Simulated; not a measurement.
Timings for C3H6Si: r²SCAN and r²SCANh

C3H6Si (SMILES C#CC[SiH3]) has 10 atoms, and is taken here as neutral and with spin multiplicity 3, which need not be its ground state. A run at the r²SCANh-D3(BJ)-ATM/aug-cc-pVTZ level (326 basis functions) finished in 2.1 min, on 2 threads of an AMD EPYC 9R14 (Zen 4). Every run below took under five minutes.

Neighbour distances: Si–C 1.89 Å, C–C 1.20 to 1.45 Å, Si–H 1.48 to 1.49 Å, C–H 1.06 to 1.09 Å. Single point with forces, computed with an electronic-structure code. Settings: aug-cc-pVTZ (326 functions); unrestricted. r²SCANh-D3(BJ)-ATM took 2.1 min on 2 threads of an AMD EPYC 9R14 (Zen 4). Result: energy −407.09519 hartree, dipole 0.79 D.

Another geometry was used too. Neighbour distances: Si–C 1.91 Å, C–C 1.20 to 1.44 Å, Si–H 1.46 to 1.47 Å, C–H 1.05 to 1.09 Å. Single point, run with an electronic-structure code. Settings: def2-SVP (90 functions); unrestricted; no search from other starts. r²SCAN-D4 took 5.4 s on 2 threads of an Intel Xeon at 2.7 GHz. Result: energy −406.85673 hartree.

The r²SCANh-D3(BJ)-ATM/aug-cc-pVTZ run was launched with:
    dft run in.yaml --threads 2 --pin off --events-out ev --progress --plain --max-ram 4352MiB

Each time is the wall time of a single run on a host shared with other jobs, which makes it rough. The program was a development build of December 2026, and later builds may differ in speed. Unless noted, its times include a search for a lower state from other starts. Results belong to these settings; their convergence is not shown here.
